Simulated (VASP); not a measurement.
# What PBE and r²SCAN cost for Ti2CN

The system is a periodic cell of composition Ti2CN. A run at the r²SCAN level (4 atoms, 5×5×3 k mesh) needed 99 s in VASP, with 1 MPI rank on an AMD EPYC (Zen 5).

Cell: 4 atoms, edges of 3.020, 3.020 and 4.280 Å, angles of 90°, 9.76 Å³ per atom. Single points with forces and stress, computed with VASP 6.6.1. Settings: plane waves to 520 eV with PAW (C, N, Ti_sv); a 5×5×3 k mesh; no spin polarisation. Each run used 1 MPI rank on an AMD EPYC (Zen 5).

| Method | Gap (eV) | Pressure (GPa) | Largest force (eV/Å) | Wall time | Notes |
| --- | --- | --- | --- | --- | --- |
| PBE | none | 3.1 | 0.776 | 27 s | also fields on a grid |
| r²SCAN | none | 2.1 | 0.770 | 99 s |  |

No ratio is drawn from the two times, since the runs differ in settings. The forces show that the atoms are well away from equilibrium. The time of r²SCAN includes a first step with PBE, which took 21 s.

Each step of the r²SCAN run was launched with `mpirun -np 1 vasp_std > vasp.out`.

Times are wall-clock times, each measured once on a host shared with other jobs, which makes it rough. The 5×5×3 mesh is coarse, and a denser one would cost more. The results hold for the settings shown, and need not be converged.
